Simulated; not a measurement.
# CH3Si3 at 2 levels of theory: results, times and hardware

CH3Si3 (SMILES [H+].[H+].[Si-2]=C[Si]#[Si-]) has 7 atoms, and is taken here with a charge of −1 and with spin multiplicity 1. A run at the r²SCAN-D4/def2-SVPD level (116 basis functions) needed 4.2 s, on 2 threads of an Arm Neoverse N1.

Neighbour distances: Si–Si 2.16 Å, Si–C 1.81 to 1.82 Å, C–H 1.09 Å. No bond of normal length joins CHSi3, H and H, which come within 2.14 Å. Single points, computed with an electronic-structure code. Each run used 2 threads of an Arm Neoverse N1.

| Method | Basis | Energy (hartree) | HOMO–LUMO gap (eV) | Wall time | Notes |
| --- | --- | --- | --- | --- | --- |
| r²SCAN-D4 | def2-SVPD (116 functions) | −907.80180 | 0.94 | 4.2 s | no search from other starts |
| HF | STO-3G (35 functions) | −895.30635 | – | 0.42 s |  |

No cost ratio is given, since the runs differ in settings.

The r²SCAN-D4/def2-SVPD run was launched with `dft run input.yaml --threads 2 --pin off --max-ram 4350MiB --events-out events.jsonl --progress --plain --runs-dir runs`.

Times are wall-clock times, each measured once on a host shared with other jobs, which makes it rough. The program was a development build of December 2026, and later builds may differ in speed. Unless noted, its times include a search for a lower state from other starts. Results belong to these settings; their convergence is not shown here.
